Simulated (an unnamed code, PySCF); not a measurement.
What r²SCAN and CCSD(T) cost for C4H11PS

C4H11PS (SMILES CCC[PH](C)=S) has 17 atoms, and is taken here as neutral and with spin multiplicity 1. A run at the CCSD(T)/def2-SVP level (147 basis functions) needed 28 s in the unnamed code, on 4 threads of an Arm Neoverse V1.

Neighbour distances include: P–S 1.95 Å, C–P 1.83 to 1.84 Å, C–C 1.52 to 1.53 Å, P–H 1.43 Å. Single points, run with the unnamed code. Each one ran with 4 threads of an Arm Neoverse V1.

Method   Basis                       Energy (hartree)  Correlation energy (hartree)  Wall time  Notes
MP2      def2-TZVPP (362 functions)  −897.30646        −1.04194                      11 s       14 frozen orbitals
CCSD(T)  def2-SVP (147 functions)    −896.76576        −0.94122                      28 s       14 frozen orbitals

No cost ratio is given, since the runs differ in settings.

Another geometry was used too. Neighbour distances include: P–S 1.93 Å, C–P 1.83 to 1.84 Å, C–C 1.52 to 1.53 Å, P–H 1.40 Å. NMR calculation with field gradients, run with PySCF 2.14.0 (with in-house routines). Settings: pcSseg-1 (171 functions); density fitting; PBE0. Result: mean C shielding 163.1 ppm, mean H shielding 29.77 ppm, HOMO–LUMO gap 7.19 eV.

Neighbour distances include: P–S 1.93 Å, C–P 1.83 to 1.84 Å, C–C 1.52 to 1.53 Å, P–H 1.40 Å. Single point, computed with the unnamed code. Settings: def2-SVP (147 functions); no search from other starts. r²SCAN-D4 took 2.1 s on 4 threads of an Arm Neoverse V1. Result: energy −898.12162 hartree.

The CCSD(T)/def2-SVP run was launched with:
    dft run input.yaml --threads 4 --pin off --max-ram 7830MiB --events-out events.jsonl --progress --plain --runs-dir runs

Times are wall-clock times, each measured once on a shared host, where other jobs can slow it. The times of the unnamed code are those of a development build of December 2026. Unless noted, its times include a search for a lower state from other starts. Results belong to these settings; their convergence is not shown here.
